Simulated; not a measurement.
# The cost of calculations on C2H3OS

C2H3OS (SMILES C=C([O-])S) has 7 atoms, and is taken here with a charge of −1 and with spin multiplicity 1. A run at the CCSD(T)/def2-TZVPPD level (216 basis functions) took 80 s, on 2 threads of an Arm Neoverse V2.

Neighbour distances include: C–S 1.94 Å, C–O 1.23 Å, C–C 1.37 Å, S–H 1.34 Å. Single points, run with an electronic-structure code. Settings: def2-TZVPPD (216 functions). Each one ran with 2 threads of an Arm Neoverse V2.

| Method | Energy (hartree) | Correlation energy (hartree) | HOMO–LUMO gap (eV) | Wall time | Notes |
| --- | --- | --- | --- | --- | --- |
| PBE-D4 | −551.19485 | – | – | 2.1 s |  |
| r²SCAN-D4 | −551.42621 | – | – | 4.3 s |  |
| B3LYP-D4 | −551.56541 | – | – | 3.4 s |  |
| PBE0-D4 | −551.22211 | – | 3.98 | 2.6 s |  |
| ωB97M-V | −551.45282 | – | – | 10 s |  |
| CCSD(T) | −550.75798 | −0.82060 | – | 80 s | 8 frozen orbitals |

With matching settings and hardware, r²SCAN-D4 took about 2.0 times as long as PBE-D4, ωB97M-V about 4.8 times and CCSD(T) about 38 times.

The CCSD(T) run was launched with `dft run in.yaml --threads 2 --pin off --events-out ev --progress --plain --max-ram 4352MiB`.

Each time is the wall time of a single run on a host shared with other jobs, which makes it rough. The times of the program are those of a development build of December 2026. Unless noted, its times include a search for a lower state from other starts. The results hold for the settings shown, and need not be converged.
